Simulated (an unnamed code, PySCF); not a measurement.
# The cost of calculations on C2H11O2PSi2

C2H11O2PSi2 (SMILES CO[SiH](C)O[SiH2]P) has 18 atoms, and is taken here as neutral and with spin multiplicity 1. A run at the CCSD(T)/def2-SVP level (165 basis functions) needed 52 s in the unnamed code, on 4 threads of an Arm Neoverse V1.

Neighbour distances include: Si–P 2.24 Å, Si–O 1.61 to 1.62 Å, Si–C 1.90 Å, C–O 1.40 Å. NMR calculations, computed with PySCF 2.14.0 (with in-house routines). Settings: density fitting. Each one ran with 1 thread of an Intel Xeon Platinum 8488C (Sapphire Rapids).

| Method | Basis | Mean C shielding (ppm) | Mean H shielding (ppm) | HOMO–LUMO gap (eV) | Notes |
| --- | --- | --- | --- | --- | --- |
| OLYP | pcSseg-1 (195 functions) | 157.2 | 28.93 | 5.84 | also field gradients |
| BHandHLYP | MINI (58 functions) | 201.5 | 29.41 | 10.46 | continuum solvent, dichloromethane |
| PBE0 | pcSseg-1 (195 functions) | 160.9 | 28.95 | 7.76 | also field gradients |

No ratio to OLYP/pcSseg-1 is drawn for BHandHLYP/MINI or PBE0/pcSseg-1, since the runs differ in settings.

Another geometry was used too. Neighbour distances include: Si–P 2.28 Å, Si–O 1.66 to 1.67 Å, Si–C 1.86 Å, C–O 1.41 Å. Single points, computed with the unnamed code. Hardware for each run: 4 threads of an Arm Neoverse V1.

| Method | Basis | Energy (hartree) | Correlation energy (hartree) | Wall time | Notes |
| --- | --- | --- | --- | --- | --- |
| MP2 | def2-TZVPP (404 functions) | −1151.98503 | −1.22337 | 17 s | 19 frozen orbitals |
| CCSD(T) | def2-SVP (165 functions) | −1151.22936 | −1.08145 | 52 s | 19 frozen orbitals |

No ratio is drawn from the two times, since the runs differ in settings.

Another geometry was used too. Neighbour distances include: Si–P 2.24 Å, Si–O 1.61 to 1.63 Å, Si–C 1.88 Å, C–O 1.40 Å. Single point, computed with the unnamed code. Settings: def2-SVP (165 functions); no search from other starts. r²SCAN-D4 took 2.8 s on 4 threads of an Arm Neoverse V1. Result: energy −1153.07246 hartree.

The CCSD(T)/def2-SVP run was launched with `dft run input.yaml --threads 4 --pin off --max-ram 7830MiB --events-out events.jsonl --progress --plain --runs-dir runs`.

Times are wall-clock times, each measured once on a host shared with other jobs, which makes it rough. The times of the unnamed code are those of a development build of December 2026. Unless noted, its times include a search for a lower state from other starts. Results belong to these settings; their convergence is not shown here.
